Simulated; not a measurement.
What PBE and CCSD(T) cost for BNH8O2

BNH8O2 has 12 atoms, and is taken here as neutral and with spin multiplicity 1. A run at the CCSD(T)/def2-TZVPP level (236 basis functions) took 2.3 min, on 4 threads of an Intel Xeon at 2.5 GHz. Every run below took under five minutes.

Neighbour distances include: B–O 1.66 Å, B–N 1.52 Å, O–H 0.96 to 1.02 Å, N–H 1.01 Å. No bond of normal length joins BNH6O and H2O, which come within 1.55 Å. The geometry need not be a minimum. Single points, run with an electronic-structure code. Hardware for each run: 4 threads of an Intel Xeon at 2.5 GHz.

Method     Basis                       Energy (hartree)  Correlation energy (hartree)  HOMO–LUMO gap (eV)  Wall time  Notes
LDA        def2-TZVPP (236 functions)  −233.15215        –                             –                   3.0 s
PBE-D4     def2-TZVPP (236 functions)  −234.73765        –                             –                   3.6 s
B97M-V     def2-TZVPP (236 functions)  −234.95640        –                             –                   12 s
r²SCAN-D4  def2-TZVPP (236 functions)  −234.88525        –                             –                   5.5 s
HF         STO-3G (28 functions)       −230.45436        –                             –                   0.57 s
B3LYP-D4   def2-TZVPP (236 functions)  −235.03510        –                             –                   6.5 s
PBE0-D4    def2-TZVPP (236 functions)  −234.74946        –                             8.01                5.5 s
ωB97M-V    def2-TZVPP (236 functions)  −234.90908        –                             –                   12 s
PBE-QIDH   def2-TZVPP (236 functions)  −234.71749        –                             –                   12 s       4 frozen orbitals
MP2        def2-QZVPP (468 functions)  −234.59604        −0.94302                      –                   49 s       4 frozen orbitals
RPA@PBE    def2-TZVPP (236 functions)  −234.99801        −1.40080                      –                   11 s       4 frozen orbitals
CCSD(T)    def2-TZVPP (236 functions)  −234.58029        −0.93846                      –                   2.3 min    4 frozen orbitals

With matching settings and hardware, PBE-QIDH/def2-TZVPP took about 3.2 times as long as PBE-D4/def2-TZVPP, RPA@PBE/def2-TZVPP about 2.9 times and CCSD(T)/def2-TZVPP about 39 times. No ratio to PBE-D4/def2-TZVPP is drawn for MP2/def2-QZVPP, since the runs differ in settings.

The CCSD(T)/def2-TZVPP run was launched with:
    dft run in.yaml --threads 4 --pin off --events-out ev --progress --plain --max-ram 9574MiB

Each time is the wall time of a single run on a shared host, where other jobs can slow it. The times of the program are those of a development build of December 2026. Unless noted, its times include a search for a lower state from other starts. The results hold for the settings shown, and need not be converged.
